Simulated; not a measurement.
# CH3GaOSi at 2 levels of theory: results, times and hardware

CH3GaOSi has 7 atoms, and is taken here as neutral and with spin multiplicity 3, which need not be its ground state. A run at the PBE0/def2-TZVPD level (201 basis functions) finished in 11 s, on 2 threads of an Arm Neoverse V1. Every run below took under a minute.

Neighbour distances: Ga–O 1.83 Å, Si–O 1.67 Å, Si–C 1.92 Å, C–H 1.10 to 1.11 Å. Single point, run with an electronic-structure code. Settings: def2-TZVPD (201 functions); unrestricted. PBE0 took 11 s on 2 threads of an Arm Neoverse V1. Result: energy −2329.01702 hartree.

Another geometry was used too. Neighbour distances: Ga–O 1.78 Å, Si–O 1.62 Å, Si–C 1.93 Å, C–H 1.09 Å. Single point, run with an electronic-structure code. Settings: def2-SVP (93 functions); unrestricted; no search from other starts. r²SCAN-D4 took 3.6 s on 2 threads of an Arm Neoverse V1. Result: energy −2328.94069 hartree.

The PBE0/def2-TZVPD run was launched with `dft run input.yaml --threads 2 --pin off --max-ram 4350MiB --events-out events.jsonl --progress --plain --runs-dir runs`.

Times are wall-clock times, each measured once on a host shared with other jobs, which makes it rough. The times of the program are those of a development build of December 2026. Unless noted, its times include a search for a lower state from other starts. Results belong to these settings; their convergence is not shown here.
